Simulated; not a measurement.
# What r²SCAN and HSE06 cost for YSi46C48

The system is a supercell of composition YSi46C48 with a charge of −2 per cell. A run at the HSE06 level (95 atoms, 1×1×1 shifted k mesh) finished in 43 s, on one NVIDIA H100 GPU and 4 threads of an AMD EPYC 7R13 (Zen 3).

Cell: 95 atoms, edges of 10.718, 10.718 and 10.129 Å, angles of 90°, 90° and 120°, 10.61 Å³ per atom. Single points with forces, run with an electronic-structure code. Settings: a 1×1×1 shifted k mesh; spin-polarised; total moment held. Each one ran with one NVIDIA H100 GPU and 4 threads of an AMD EPYC 7R13 (Zen 3).

| Method | Basis | Gap (eV) | Largest force (eV/Å) | Net moment (μB) | Wall time |
| --- | --- | --- | --- | --- | --- |
| r²SCAN | PAW (an earlier set), 500 eV | 0.42 | 0.292 | 1.00 | 5.4 s |
| HSE06 | PAW (an earlier set), 420 eV | – | 0.424 | – | 43 s |

No ratio is drawn from the two times, since the runs differ in settings. At one k point in this cell, the results of HSE06 may be off.

Times are wall-clock times, each measured once on a host shared with other jobs, which makes it rough. Other jobs may have used the GPU too. The times of the program are those of a development build of December 2026. With spin, its times can include a search for a lower state. Gaps lie between the cell's highest filled and lowest empty level on the k mesh. The results hold for the settings shown, and need not be converged.
